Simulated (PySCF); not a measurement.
# Timings for C3H10F2Si2: revPBE and PBE0

C3H10F2Si2 (SMILES C[SiH](F)C[SiH](C)F) has 17 atoms, and is taken here as neutral and with spin multiplicity 1. An NMR calculation at the PBE0/pcSseg-1 level (183 basis functions) took 21 s in PySCF, on 1 thread of an Arm Neoverse V1. Every run below took under a minute.

Neighbour distances: Si–F 1.62 to 1.63 Å, Si–C 1.89 to 1.90 Å, Si–H 1.46 Å, C–H 1.09 Å. NMR calculations, run with PySCF 2.14.0 (with in-house routines). Settings: pcSseg-1 (183 functions); density fitting. Each one ran with 1 thread of an Arm Neoverse V1.

| Method | Mean C shielding (ppm) | Mean H shielding (ppm) | HOMO–LUMO gap (eV) | Wall time | Notes |
| --- | --- | --- | --- | --- | --- |
| revPBE | 178.9 | 30.22 | 7.11 | 17 s | continuum solvent, dichloromethane |
| PBE0 | 183.2 | 30.33 | 9.33 | 21 s |  |

No cost ratio is given, since the runs differ in settings.

Each time is the wall time of a single run on a shared host, where other jobs can slow it. The results hold for the settings shown, and need not be converged.
